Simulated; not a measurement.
Timings for CH4GaIn: r²SCAN, CCSD(T) and more

CH4GaIn (SMILES [Ga][CH2][InH2]) has 7 atoms, and is taken here as neutral and with spin multiplicity 1. A run at the CCSD(T)/def2-TZVP level (153 basis functions) finished in 47 s, on 2 threads of an Arm Neoverse V1. Every run below took under a minute.

Neighbour distances: In–C 2.15 Å, Ga–C 2.02 Å, In–H 1.74 Å, C–H 1.11 Å. Single points, computed with an electronic-structure code. Settings: core potential. Hardware for each run: 2 threads of an Arm Neoverse V1.

Method   Basis                       Energy (hartree)  Correlation energy (hartree)  HOMO–LUMO gap (eV)  Dipole (D)  Wall time  Notes
PBE0     def2-TZVPD (183 functions)  −2155.16281       –                             4.00                0.87        6.6 s      also forces
CCSD(T)  def2-TZVP (153 functions)   −2153.32706       −0.70401                      –                   –           47 s       14 frozen orbitals

No ratio is drawn from the two times, since the runs differ in settings.

Another geometry was used too. Neighbour distances: In–C 2.23 Å, Ga–C 2.15 Å, In–H 1.77 Å, C–H 1.11 Å. Single point, run with an electronic-structure code. Settings: def2-SVP (92 functions); no search from other starts; core potential. r²SCAN-D4 took 1.8 s on 2 threads of an Arm Neoverse V1. Result: energy −2155.19294 hartree.

The CCSD(T)/def2-TZVP run was launched with:
    dft run input.yaml --threads 2 --pin off --max-ram 4350MiB --events-out events.jsonl --progress --plain --runs-dir runs

Times are wall-clock times, each measured once on a host shared with other jobs, which makes it rough. The program was a development build of December 2026, and later builds may differ in speed. Unless noted, its times include a search for a lower state from other starts. Results belong to these settings; their convergence is not shown here.
